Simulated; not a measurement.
# Si3O3: results and run times by method

Si3O3 has 6 atoms, and is taken here as neutral and with spin multiplicity 1. A run at the CCSD(T)/def2-TZVPP level (219 basis functions) took 89 s, on 4 threads of an Arm Neoverse V1, building on an earlier run. Every run below took under five minutes.

Neighbour distances: Si–Si 2.48 to 2.57 Å, Si–O 1.53 to 1.75 Å. Single points, computed with an electronic-structure code. Settings: no search from other starts; started from an earlier run. Each one ran with 4 threads of an Arm Neoverse V1.

| Method | Basis | Energy (hartree) | Correlation energy (hartree) | HOMO–LUMO gap (eV) | Dipole (D) | Wall time | Notes |
| --- | --- | --- | --- | --- | --- | --- | --- |
| PBE-D4 | def2-TZVP (204 functions) | −1093.69361 | – | 1.34 | 5.11 | 2.2 s | also forces |
| r²SCAN-D4 | def2-TZVP (204 functions) | −1094.15253 | – | 1.55 | – | 4.0 s |  |
| HF | def2-TZVP (204 functions) | −1091.53816 | – | 8.39 | – | 1.8 s |  |
| PBE0-D4 | def2-TZVP (204 functions) | −1093.73442 | – | 3.11 | – | 2.8 s |  |
| PBE-QIDH | def2-TZVP (204 functions) | −1093.42746 | – | – | – | 5.5 s | 18 frozen orbitals |
| CCSD(T) | def2-TZVPP (219 functions) | −1092.61801 | −1.07937 | – | – | 89 s | 18 frozen orbitals |

No ratio to PBE-D4/def2-TZVP is drawn for the higher levels, since the runs differ in settings.

The CCSD(T)/def2-TZVPP run was launched with `dft run in.yaml --threads 4 --pin off --events-out ev --progress --plain --max-ram 4787MiB`.

Times are wall-clock times, each measured once on a host shared with other jobs, which makes it rough. The times of the program are those of a development build of December 2026. The results hold for the settings shown, and need not be converged.
